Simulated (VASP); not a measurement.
# The cost of calculations on Zr2N

The system is a crystal of composition Zr2N. A run at the r²SCAN level (3 atoms, 16×16×16 k mesh) needed 57 min in VASP, with 1 MPI rank on an AMD EPYC (Zen 5).

Cell: 3 atoms, space group Immm, edges of 4.401 Å, angles of 137.8°, 102.8° and 92.2°, 17.70 Å³ per atom. Single points with forces and stress, run with VASP 6.6.1. Settings: a 16×16×16 k mesh; no spin polarisation. Each one ran with 1 MPI rank on an AMD EPYC (Zen 5).
- PBE (plane waves to 600 eV with PAW (N, Zr_sv)): 11 min; no gap, pressure 0.1 GPa, largest force 0.020 eV/Å
- r²SCAN (plane waves to 660 eV with PAW (N, Zr_sv)): 57 min; no gap, pressure −0.8 GPa, largest force 0.000 eV/Å

No ratio is drawn from the two times, since the runs differ in settings. The time of r²SCAN includes a first step with PBE, which took 13 min.

Each step of the r²SCAN run was launched with `mpirun -np 1 vasp_std > vasp.out`.

Each time is the wall time of a single run on a shared host, where other jobs can slow it. The results hold for the settings shown, and need not be converged.
